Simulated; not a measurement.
# How long does CCSD(T) take for CH6BNSi?

CH6BNSi (SMILES B1NC[SiH2]1) has 10 atoms, and is taken here as neutral and with spin multiplicity 1. A run at the CCSD(T)/def2-TZVPP level (219 basis functions) needed 84 s, on 2 threads of an Arm Neoverse V1. Every run below took under five minutes.

Neighbour distances include: Si–C 1.92 Å, B–Si 2.01 Å, C–N 1.47 Å, B–N 1.39 Å. Single points, run with an electronic-structure code. Each run used 2 threads of an Arm Neoverse V1.

| Method | Basis | Energy (hartree) | Correlation energy (hartree) | HOMO–LUMO gap (eV) | Dipole (D) | Wall time | Notes |
| --- | --- | --- | --- | --- | --- | --- | --- |
| LDA | def2-TZVPP (219 functions) | −408.57393 | – | 4.74 | – | 1.6 s |  |
| revPBE-D4 | def2-TZVPP (219 functions) | −410.78457 | – | 4.91 | – | 2.5 s |  |
| B97M-V | def2-TZVPP (219 functions) | −410.78589 | – | 5.36 | – | 13 s |  |
| r²SCAN-D4 | def2-TZVPP (219 functions) | −410.75708 | – | 5.36 | 1.81 | 6.5 s | also forces |
| HSE06-D4 | def2-TZVPP (219 functions) | −410.57835 | – | 6.21 | – | 3.9 s |  |
| PBE0-D4 | def2-TZVPP (219 functions) | −410.59277 | – | 6.99 | – | 3.5 s |  |
| ωB97X-V | def2-TZVPP (219 functions) | −410.77953 | – | 11.50 | – | 11 s |  |
| B2PLYP | def2-TZVPP (219 functions) | −410.62691 | – | – | – | 6.5 s | 8 frozen orbitals |
| MP2 | def2-QZVPP (421 functions) | −410.13020 | −0.64147 | – | – | 26 s | 8 frozen orbitals |
| RPA@PBE | def2-TZVPP (219 functions) | −410.46686 | −1.03861 | – | – | 7.0 s | 8 frozen orbitals |
| CCSD(T) | def2-TZVPP (219 functions) | −410.14479 | −0.67058 | – | – | 84 s | 8 frozen orbitals |

On like hardware and at like settings, B2PLYP/def2-TZVPP took about 4.2 times as long as LDA/def2-TZVPP, RPA@PBE/def2-TZVPP about 4.5 times and CCSD(T)/def2-TZVPP about 54 times. No ratio to LDA/def2-TZVPP is drawn for r²SCAN-D4/def2-TZVPP or MP2/def2-QZVPP, since the runs differ in settings.

The CCSD(T)/def2-TZVPP run was launched with `dft run in.yaml --threads 2 --pin off --events-out ev --progress --plain --max-ram 4352MiB`.

Each time is the wall time of a single run on a host shared with other jobs, which makes it rough. The program was a development build of December 2026, and later builds may differ in speed. Unless noted, its times include a search for a lower state from other starts. The results hold for the settings shown, and need not be converged.
